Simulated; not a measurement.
# BeSi47C48H at 3 levels of theory: results, times and hardware

The system is a supercell of composition BeSi47C48H with a charge of −1 per cell. A run at the HSE06 level (97 atoms, 1×1×1 shifted k mesh) needed 71 s, on 8 threads of an Intel Xeon 6975P-C (Granite Rapids), building on an earlier run. Every run below took under five minutes.

Cell: 97 atoms, edges of 10.718, 10.718 and 10.129 Å, angles of 90°, 90° and 120°, 10.39 Å³ per atom. Single points with forces, run with an electronic-structure code. Settings: no spin polarisation. Each run used 8 threads of an Intel Xeon 6975P-C (Granite Rapids).

| Method | Basis | k mesh | Gap (eV) | Largest force (eV/Å) | Wall time | Notes |
| --- | --- | --- | --- | --- | --- | --- |
| PBE | PAW (an earlier set), 420 eV | 2×2×2 shifted | 2.67 | 0.035 | 19 s | started from an earlier run; also populations and analysis of states |
| r²SCAN | PAW (an earlier set), 500 eV | 1×1×1 shifted | 3.25 | 0.425 | 9.4 s |  |
| HSE06 | PAW (an earlier set), 420 eV | 1×1×1 shifted | 3.82 | 0.408 | 71 s | started from an earlier run; also populations and analysis of states |

No ratio to PBE is drawn for r²SCAN or HSE06, since the runs differ in settings.

The HSE06 run was launched with `dft run input.yaml --threads 8 --pin off --max-ram 19783MiB --backend cpu --events-out ev --progress --plain --runs-dir out`.

Each time is the wall time of a single run on a shared host, where other jobs can slow it. The program was a development build of December 2026, and later builds may differ in speed. Gaps lie between the cell's highest filled and lowest empty level on the k mesh. Results belong to these settings; their convergence is not shown here.
